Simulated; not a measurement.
Timings for Ta3Sb: PBE and r²SCAN

The system is a crystal of composition Ta3Sb. A relaxation of cell and atoms at the r²SCAN level (4 atoms, 6×6×4 k mesh) took 54 s, on 1 thread of a virtual AMD Turin (Zen 5). Every run below took under a minute.

Starting cell: 4 atoms, space group P6/mmm, edges of 4.340, 4.340 and 4.581 Å, angles of 90°, 90° and 120°, 18.68 Å³ per atom. Relaxations of cell and atoms, computed with an electronic-structure code. Settings: a 6×6×4 k mesh; no spin polarisation.

Method  Basis        Relaxed volume (Å³/atom)  Gap (eV)  Wall time  Hardware
PBE     PAW, 420 eV  25.78                     none      33 s       1 thread, Arm Neoverse V1
r²SCAN  PAW, 500 eV  25.31                     none      54 s       1 thread, virtual AMD Turin (Zen 5)

No ratio is drawn from the two times, since the runs differ in hardware and settings.

The r²SCAN run was launched with:
    dft run input.yaml --threads 1 --pin off --max-ram 3072MiB --backend cpu --events-out ev --progress --plain --runs-dir out

Times are wall-clock times, each measured once on a host shared with other jobs, which makes it rough. The program was a development build of December 2026, and later builds may differ in speed. The results hold for the settings shown, and need not be converged.
